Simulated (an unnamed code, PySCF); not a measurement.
# How long does CCSD(T) take for O2?

O2 (SMILES [O][O-]) has 2 atoms, and is taken here with a charge of −1 and with spin multiplicity 4, which need not be its ground state.

Neighbour distances: O–O 1.34 Å. Single points, run with the unnamed code. Settings: STO-3G (10 functions); unrestricted. Each run used 1 thread of an Arm Neoverse V1.

| Method | Energy (hartree) | Correlation energy (hartree) | Wall time | Notes |
| --- | --- | --- | --- | --- |
| BLYP | −147.73801 | – | 0.52 s |  |
| PBE | −147.63279 | – | 1.1 s |  |
| r²SCAN | −147.74941 | – | 1.5 s |  |
| HF | −147.12994 | – | 0.08 s |  |
| B3LYP | −147.77491 | – | 0.52 s |  |
| HSE06 | −147.64445 | – | 0.70 s |  |
| ωB97M-V | −147.77224 | – | 5.7 s |  |
| B2PLYP | −147.58151 | – | 0.82 s | 2 frozen orbitals |
| MP2 | −147.14546 | −0.01552 | 0.08 s | 2 frozen orbitals |
| RPA@PBE | −147.25072 | −0.15035 | 0.58 s | 2 frozen orbitals |
| CCSD(T) | −147.19108 | −0.06113 | 0.12 s | 2 frozen orbitals |
| CCSDT | −147.19111 | −0.06116 | 0.24 s | 2 frozen orbitals |
| CCSDT(Q) | −147.19111 | −0.06116 | 0.28 s | 2 frozen orbitals |
| CCSDTQ | −147.19111 | −0.06116 | 1.1 s | 2 frozen orbitals |

No ratio to PBE is drawn for the higher levels, because of different settings or searches for a lower state. The T1 diagnostic reaches 0.090, so coupled cluster is less dependable here than usual.

Another geometry was used too. Neighbour distances: O–O 1.20 Å. Single points, computed with the unnamed code. Settings: aug-cc-pVTZ (92 functions); unrestricted. Each one ran with one NVIDIA H100 GPU and 2 threads of an AMD EPYC 7R13 (Zen 3).

| Method | Energy (hartree) | Correlation energy (hartree) | Wall time | Notes |
| --- | --- | --- | --- | --- |
| PBE | −150.17245 | – | 3.8 s |  |
| r²SCAN | −150.24207 | – | 2.7 s | also forces |
| B3LYP | −150.30994 | – | 7.0 s |  |
| B2PLYP | −150.21303 | – | 9.0 s | 2 frozen orbitals |
| RPA@PBE | −150.25721 | −0.70354 | 8.5 s | 2 frozen orbitals |

No ratio to PBE is drawn for the higher levels, because of different settings or searches for a lower state. The highest filled level lies above zero in at least one run, where the extra charge is then held only by the finite basis.

Neighbour distances: O–O 1.34 Å. Single points, computed with PySCF 2.14.0. Settings: def2-TZVPPD (80 functions); unrestricted. Each one ran with 1 thread of an Arm Neoverse V1.

| Method | Energy (hartree) | Correlation energy (hartree) | Notes |
| --- | --- | --- | --- |
| PBE | −150.18334 | – |  |
| r²SCAN | −150.24798 | – |  |
| B3LYP | −150.31522 | – |  |
| B2PLYP | −150.22043 | – | 2 frozen orbitals |
| CCSD(T) | −150.04986 | −0.48879 | 2 frozen orbitals |

The highest filled level lies above zero in at least one run, where the extra charge is then held only by the finite basis.

The CCSD(T)/def2-TZVPPD run was launched with `OMP_NUM_THREADS=1 python run.py`.

Each time is the wall time of a single run on a host shared with other jobs, which makes it rough. Other jobs may have used the GPU too. The times of the unnamed code are those of a development build of December 2026. Unless noted, its times include a search for a lower state from other starts. Results belong to these settings; their convergence is not shown here.
